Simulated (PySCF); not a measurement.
# What LC-ωPBE and PBE0 cost for C9H20

C9H20 (SMILES CCC(C)CC(C)CC) has 29 atoms, and is taken here as neutral and with spin multiplicity 1. An NMR calculation at the PBE0/pcSseg-1 level (253 basis functions) finished in 91 s in PySCF, on 1 thread of an Arm Neoverse N1.

Neighbour distances: C–C 1.52 to 1.54 Å, C–H 1.09 to 1.10 Å. NMR calculation, computed with PySCF 2.14.0 (with in-house routines). Settings: pcSseg-1 (253 functions); density fitting. PBE0 took 91 s on 1 thread of an Arm Neoverse N1. Result: mean C shielding 159.1 ppm, mean H shielding 30.66 ppm, HOMO–LUMO gap 9.79 eV.

Another geometry was used too. Neighbour distances: C–C 1.53 to 1.54 Å, C–H 1.09 to 1.10 Å. Single point, run with PySCF 2.14.0 (with in-house routines). Settings: 6-31+G* (202 functions); density fitting. LC-ωPBE took 68 s on 1 thread of an Arm Neoverse N1. Result: energy −354.80515 hartree, HOMO–LUMO gap 12.83 eV, dipole 0.11 D.

Times are wall-clock times, each measured once on a host shared with other jobs, which makes it rough. The results hold for the settings shown, and need not be converged.
